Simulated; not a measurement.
How long does CCSDT(Q) take for CMo?

CMo has 2 atoms, and is taken here as neutral and with spin multiplicity 3, which need not be its ground state. A run at the CCSDT(Q)/def2-TZVPP level (87 basis functions) finished in 49 s, on one NVIDIA H100 GPU and 2 threads of an AMD EPYC 7R13 (Zen 3).

Neighbour distances: Mo–C 1.65 Å. The geometry need not be a minimum. Single points, computed with an electronic-structure code. Settings: core potential.

Method         Basis                      Energy (hartree)  Correlation energy (hartree)  Wall time  Hardware                                               Notes
BLYP           def2-TZVPP (87 functions)  −106.11336        –                             21 s       1 thread, AMD EPYC 7R13 (Zen 3)                        unrestricted
PBE            def2-TZVPP (87 functions)  −106.12090        –                             12 s       1 thread, AMD EPYC 7R13 (Zen 3)                        unrestricted
r²SCAN         def2-TZVPP (87 functions)  −106.14880        –                             31 s       1 thread, AMD EPYC 7R13 (Zen 3)                        unrestricted
HF             def2-TZVPP (87 functions)  −105.27192        –                             6.0 s      1 thread, AMD EPYC 7R13 (Zen 3)                        unrestricted
B3LYP          def2-TZVPP (87 functions)  −106.16131        –                             6.5 s      1 thread, AMD EPYC 7R13 (Zen 3)                        unrestricted
PBE0           def2-TZVPP (87 functions)  −106.07847        –                             4.0 s      1 thread, AMD EPYC 7R13 (Zen 3)                        unrestricted
ωB97M-V        def2-TZVPP (87 functions)  −106.02844        –                             28 s       1 thread, AMD EPYC 7R13 (Zen 3)                        unrestricted
B2PLYP         def2-TZVPP (87 functions)  −105.93638        –                             25 s       1 thread, AMD EPYC 7R13 (Zen 3)                        5 frozen orbitals; unrestricted
MP2            def2-SVP (45 functions)    −105.47567        −0.32166                      2.6 s      1 thread, Arm Neoverse V1                              5 frozen orbitals; restricted open-shell
RPA@PBE        def2-TZVPP (87 functions)  −105.73853        −0.51857                      16 s       1 thread, AMD EPYC 7R13 (Zen 3)                        5 frozen orbitals; unrestricted
MRCISD+Q(4,4)  def2-SVP (45 functions)    −105.45876        –                             8.0 s      1 thread, Arm Neoverse V1                              frozen core; restricted open-shell
CCSD           def2-SVP (45 functions)    −105.60071        −0.39740                      38 s       1 thread, Intel Xeon Platinum 8488C (Sapphire Rapids)  no frozen orbitals; unrestricted
CCSDT(Q)       def2-TZVPP (87 functions)  −105.60431        −0.38121                      49 s       1 × NVIDIA H100 + 2 threads, AMD EPYC 7R13 (Zen 3)     5 frozen orbitals; restricted open-shell

No ratio to PBE/def2-TZVPP is drawn for the higher levels, because of different hardware or settings or searches for a lower state. ⟨S²⟩ of the unrestricted determinant reaches 3.54, against 2.00 for a pure spin state. The T1 diagnostic reaches 0.082, so coupled cluster is less dependable here than usual.

Neighbour distances at the start: Mo–C 1.65 Å. Geometry optimisations, run with an electronic-structure code. Settings: def2-TZVPP (87 functions); unrestricted; core potential. Each one ran with 2 threads of an Intel Xeon at 2.5 GHz (Skylake/Cascade Lake).

Method     Energy (hartree)  Dipole (D)  Wall time
PBE-D4     −106.12290        5.28        63 s
r²SCAN-D4  −106.14934        5.27        99 s
B3LYP-D4   −106.16429        5.55        27 s

No ratio to PBE-D4 is drawn for r²SCAN-D4 or B3LYP-D4, because of possibly different numbers of steps. ⟨S²⟩ of the unrestricted determinant reaches 2.52, against 2.00 for a pure spin state.

The CCSDT(Q)/def2-TZVPP run was launched with:
    dft run in.yaml --threads 2 --pin off --events-out ev --progress --plain --max-ram 24576MiB --backend cuda --devices 0, --max-vram 18GiB

Each time is the wall time of a single run on a shared host, where other jobs can slow it. Other jobs may have used the GPU too. The program was a development build of December 2026, and later builds may differ in speed. Unless noted, its times include a search for a lower state from other starts. The results hold for the settings shown, and need not be converged.
